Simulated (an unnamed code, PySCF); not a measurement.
# The cost of calculations on C5H13B

C5H13B (SMILES CBC(C)CC) has 19 atoms, and is taken here as neutral and with spin multiplicity 1. A run at the CCSD(T)/def2-SVP level (149 basis functions) finished in 28 s in the unnamed code, on 4 threads of an Arm Neoverse V1.

Neighbour distances: C–C 1.53 to 1.55 Å, B–C 1.56 to 1.57 Å, C–H 1.10 to 1.11 Å, B–H 1.22 Å. Single points, computed with the unnamed code. Each one ran with 4 threads of an Arm Neoverse V1.

| Method | Basis | Energy (hartree) | Correlation energy (hartree) | Wall time | Notes |
| --- | --- | --- | --- | --- | --- |
| MP2 | def2-TZVPP (368 functions) | −222.66043 | −0.98867 | 8.4 s | 6 frozen orbitals |
| CCSD(T) | def2-SVP (149 functions) | −222.35779 | −0.92316 | 28 s | 6 frozen orbitals |

No ratio is drawn from the two times, since the runs differ in settings.

Another geometry was used too. Neighbour distances: C–C 1.52 to 1.54 Å, B–C 1.57 to 1.59 Å, C–H 1.09 to 1.10 Å, B–H 1.17 Å. NMR calculation, run with PySCF 2.14.0 (with in-house routines). Settings: def2-SVP (149 functions); density fitting; continuum solvent, water; WP04. Result: mean C shielding 163.6 ppm, mean H shielding 30.58 ppm, HOMO–LUMO gap 6.76 eV.

Neighbour distances: C–C 1.52 to 1.54 Å, B–C 1.57 to 1.59 Å, C–H 1.09 to 1.10 Å, B–H 1.17 Å. Single point, computed with the unnamed code. Settings: def2-SVP (149 functions); no search from other starts. r²SCAN-D4 took 1.8 s on 4 threads of an Arm Neoverse V1. Result: energy −222.89053 hartree.

The CCSD(T)/def2-SVP run was launched with `dft run input.yaml --threads 4 --pin off --max-ram 7830MiB --events-out events.jsonl --progress --plain --runs-dir runs`.

Each time is the wall time of a single run on a host shared with other jobs, which makes it rough. The unnamed code was a development build of December 2026, and later builds may differ in speed. Unless noted, its times include a search for a lower state from other starts. Results belong to these settings; their convergence is not shown here.
